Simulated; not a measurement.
# How long does HSE06 take for Hf7GeO16?

The system is a supercell of composition Hf7GeO16 with a charge of −1 per cell. A run at the HSE06 level (24 atoms, 1×1×1 shifted k mesh) needed 86 s, on 8 threads of an Intel Xeon Platinum 8259CL (Cascade Lake), building on an earlier run. Every run below took under five minutes.

Cell: 24 atoms, edges of 7.192, 7.352 and 7.330 Å, angles of 58.7°, 60.8° and 60.5°, 11.41 Å³ per atom. Single points with forces, run with an electronic-structure code. Settings: a 1×1×1 shifted k mesh; spin-polarised; total moment held. Each run used 8 threads of an Intel Xeon Platinum 8259CL (Cascade Lake).
- PBE (plane waves to 550 eV with PAW (an earlier set)): 9.4 s; gap 0.58 eV, largest force 0.012 eV/Å, net moment 1.00 μB
- r²SCAN (plane waves to 500 eV with PAW (an earlier set)): 16 s; gap 1.12 eV, largest force 0.665 eV/Å, net moment 1.00 μB
- HSE06 (plane waves to 420 eV with PAW (an earlier set); started from an earlier run; also populations, field gradients and analysis of states): 86 s; gap 1.85 eV, largest force 0.715 eV/Å, net moment 1.00 μB

No ratio to PBE is drawn for r²SCAN or HSE06, since the runs differ in settings. At one k point in this cell, the results of HSE06 may be off.

The HSE06 run was launched with `dft run input.yaml --threads 8 --pin off --max-ram 18841MiB --backend cpu --events-out ev --progress --plain --runs-dir out`.

Times are wall-clock times, each measured once on a shared host, where other jobs can slow it. The program was a development build of December 2026, and later builds may differ in speed. With spin, its times can include a search for a lower state. Gaps lie between the cell's highest filled and lowest empty level on the k mesh. The 1×1×1 mesh is coarse, and a denser one would cost more. The results hold for the settings shown, and need not be converged.
